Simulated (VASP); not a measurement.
# How long does r²SCAN take for SbSe5?

The system is a crystal of composition SbSe5. A run at the r²SCAN level (6 atoms, 8×8×4 k mesh) took 15 min in VASP, with 1 MPI rank on an Intel Xeon.

Cell: 6 atoms, space group C2/m, edges of 4.914, 4.914 and 8.767 Å, angles of 111°, 111° and 69.1°, 29.69 Å³ per atom. Single points with forces and stress, computed with VASP 6.6.1. Settings: an 8×8×4 k mesh; no spin polarisation.
- PBE (plane waves to 520 eV with PAW (Sb, Se)): 9.7 min with 1 MPI rank on an Intel Xeon Platinum 8259CL (Cascade Lake); no gap, pressure 0.0 GPa, largest force 0.008 eV/Å
- r²SCAN (plane waves to 550 eV with PAW (Sb, Se)): 15 min with 1 MPI rank on an Intel Xeon; no gap, pressure −1.2 GPa, largest force 0.028 eV/Å

No ratio is drawn from the two times, since the runs differ in hardware and settings. The time of r²SCAN includes a first step with PBE, which took 5.0 min.

Each step of the r²SCAN run was launched with `mpirun -np 1 vasp_std > vasp.out`.

Each time is the wall time of a single run on a shared host, where other jobs can slow it. The results hold for the settings shown, and need not be converged.
